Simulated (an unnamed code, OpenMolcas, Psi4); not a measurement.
# How long does CCSD(T) take for GaH3?

GaH3 has 4 atoms, and is taken here with a charge of −1 and with spin multiplicity 2. A run at the CCSD(T)/def2-TZVPPD level (105 basis functions) needed 37 s in the unnamed code, on 1 thread of an Intel Xeon 6975P-C (Granite Rapids).

Neighbour distances: Ga–H 1.57 Å. Single points, computed with the unnamed code. Settings: unrestricted.

| Method | Basis | Energy (hartree) | Correlation energy (hartree) | Wall time | Hardware | Notes |
| --- | --- | --- | --- | --- | --- | --- |
| PBE | def2-TZVPPD (105 functions) | −1926.32069 | – | 4.5 s | 1 thread, Intel Xeon 6975P-C (Granite Rapids) |  |
| SVWN5 | def2-TZVPPD (105 functions) | −1923.57080 | – | 2.5 s | 1 thread, Intel Xeon 6975P-C (Granite Rapids) |  |
| r²SCAN | def2-TZVPPD (105 functions) | −1926.61358 | – | 7.8 s | 1 thread, Intel Xeon 6975P-C (Granite Rapids) |  |
| HF | def2-TZVPPD (105 functions) | −1924.94284 | – | 4.2 s | 1 thread, Intel Xeon 6975P-C (Granite Rapids) |  |
| B3LYP | def2-TZVPPD (105 functions) | −1926.68082 | – | 6.0 s | 1 thread, Intel Xeon 6975P-C (Granite Rapids) |  |
| PBE0 | def2-TZVPPD (105 functions) | −1926.36396 | – | 5.7 s | 1 thread, Intel Xeon 6975P-C (Granite Rapids) |  |
| ωB97M-V | def2-TZVPPD (105 functions) | −1926.49913 | – | 30 s | 1 thread, Intel Xeon 6975P-C (Granite Rapids) |  |
| B2PLYP | def2-TZVPPD (105 functions) | −1926.24818 | – | 9.3 s | 1 thread, Intel Xeon 6975P-C (Granite Rapids) | 9 frozen orbitals |
| MP2 | def2-TZVPPD (105 functions) | −1925.20586 | −0.26302 | 3.6 s | 1 thread, Intel Xeon 6975P-C (Granite Rapids) | 9 frozen orbitals |
| RPA@PBE | def2-TZVPPD (105 functions) | −1925.36367 | −0.45127 | 6.6 s | 1 thread, Intel Xeon 6975P-C (Granite Rapids) | 9 frozen orbitals |
| CCSD(T) | def2-TZVPPD (105 functions) | −1925.22969 | −0.28685 | 37 s | 1 thread, Intel Xeon 6975P-C (Granite Rapids) | 9 frozen orbitals |
| CCSDT | STO-3G (21 functions) | −1902.60344 | −0.05328 | 4.5 s | 1 thread, Arm Neoverse V1 | 9 frozen orbitals |
| CCSDT(Q) | STO-3G (21 functions) | −1902.60346 | −0.05330 | 4.8 s | 1 thread, Arm Neoverse V1 | 9 frozen orbitals |
| full CI | STO-3G (21 functions) | −1902.60341 | – | 3.3 s | 1 thread, Arm Neoverse V1 | 9 frozen orbitals |

No ratio to PBE/def2-TZVPPD is drawn for the higher levels, because of different hardware or settings or searches for a lower state. The highest filled level lies above zero in at least one run, where the extra charge is then held only by the finite basis. MP2/def2-TZVPPD gives 92 % of the correlation energy of CCSD(T)/def2-TZVPPD.

The geometry is the same as above. Single points, run with Psi4 1.11. Settings: def2-TZVPPD (105 functions); unrestricted.

| Method | Energy (hartree) | Correlation energy (hartree) | Notes |
| --- | --- | --- | --- |
| SVWN5 | −1923.57080 | – |  |
| r²SCAN | −1926.61358 | – |  |
| HF | −1924.94284 | – | also forces |
| ωB97M-V | −1926.49912 | – |  |
| B2PLYP | −1926.24819 | – | 9 frozen orbitals; density fitting for correlation |
| MP2 | −1925.20586 | −0.26302 | 9 frozen orbitals |
| MP3 | −1925.20649 | −0.26365 | 9 frozen orbitals |
| CCSD | −1925.21960 | −0.27676 | 9 frozen orbitals |

The highest filled level lies above zero in at least one run, where the extra charge is then held only by the finite basis. MP2 gives 95 % of the correlation energy of CCSD.

The geometry is the same as above. Single points, run with OpenMolcas 26.06. Settings: def2-TZVPPD (105 functions); unrestricted. Each one ran with 1 thread of an Intel Xeon Platinum 8259CL (Cascade Lake).

| Method | Energy (hartree) |
| --- | --- |
| PBE | −1926.32069 |
| r²SCAN | −1926.61352 |
| HF | −1924.94284 |
| B3LYP | −1926.68082 |

The highest filled level lies above zero in at least one run, where the extra charge is then held only by the finite basis.

The CCSD(T)/def2-TZVPPD run was launched with `dft run molecule.yaml --threads 1 --pin off --max-ram 3480MiB --events-out events.jsonl --progress --plain --runs-dir runs`.

Times are wall-clock times, each measured once on a host shared with other jobs, which makes it rough. The unnamed code was a development build of December 2026, and later builds may differ in speed. Unless noted, its times include a search for a lower state from other starts. Results belong to these settings; their convergence is not shown here.
